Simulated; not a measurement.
What PBE and r²SCAN cost for InBiSe4

The system is a crystal of composition InBiSe4. A run at the r²SCAN level (6 atoms, 6×8×4 k mesh) finished in 90 s, on 1 thread of an Intel Xeon Platinum 8259CL (Cascade Lake).

Cell: 6 atoms, space group P2/m, edges of 5.822, 4.282 and 7.547 Å, angles of 90°, 107.1° and 90°, 29.97 Å³ per atom. Single points with forces and stress, run with an electronic-structure code. Settings: a 6×8×4 k mesh; no spin polarisation. Each one ran with 1 thread of an Intel Xeon Platinum 8259CL (Cascade Lake).

Method  Basis        Gap (eV)  Pressure (GPa)  Largest force (eV/Å)  Wall time  Notes
PBE     PAW, 420 eV  none      0.0             0.005                 3.6 min    also bands on a path, DOS, Bader charges, populations and fields on a grid
r²SCAN  PAW, 500 eV  none      −1.5            0.308                 90 s

No cost ratio is given, since the runs differ in settings.

The r²SCAN run was launched with:
    dft run input.yaml --threads 1 --pin off --max-ram 2560MiB --backend cpu --events-out ev --progress --plain --runs-dir out

Times are wall-clock times, each measured once on a shared host, where other jobs can slow it. The times of the program are those of a development build of December 2026. Results belong to these settings; their convergence is not shown here.
